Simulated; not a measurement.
# In14As14H34 at 3 levels of theory: results, times and hardware

In14As14H34 has 62 atoms, and is taken here with a charge of +1 and with spin multiplicity 2. A run at the PBE0-D4/def2-SVP level (982 basis functions) took 42 s, on one NVIDIA H100 GPU and 10 threads of an AMD EPYC 7R13 (Zen 3). Every run below took under a minute.

Neighbour distances: In–As 2.63 to 2.77 Å, In–H 1.74 to 1.75 Å, As–H 1.53 Å. Single points, computed with an electronic-structure code. Settings: def2-SVP (982 functions); unrestricted; no search from other starts; density fitting; core potential. Hardware for each run: one NVIDIA H100 GPU and 10 threads of an AMD EPYC 7R13 (Zen 3).
- PBE-D4 (started from an earlier run): 16 s; energy −33976.50442 hartree
- PBE0-D4: 42 s; energy −33977.46609 hartree
- r²SCANh-D4 (started from an earlier run): 48 s; energy −33981.86196 hartree

No ratio to PBE-D4 is drawn for PBE0-D4 or r²SCANh-D4, because of different settings or a start from an earlier run.

The PBE0-D4 run was launched with `dft run in.yaml --threads 10 --pin off --events-out ev --progress --plain --max-ram 110592MiB --backend cuda --devices 0, --max-vram 75GiB`.

Times are wall-clock times, each measured once on a host shared with other jobs, which makes it rough. The times of the program are those of a development build of December 2026. Results belong to these settings; their convergence is not shown here.
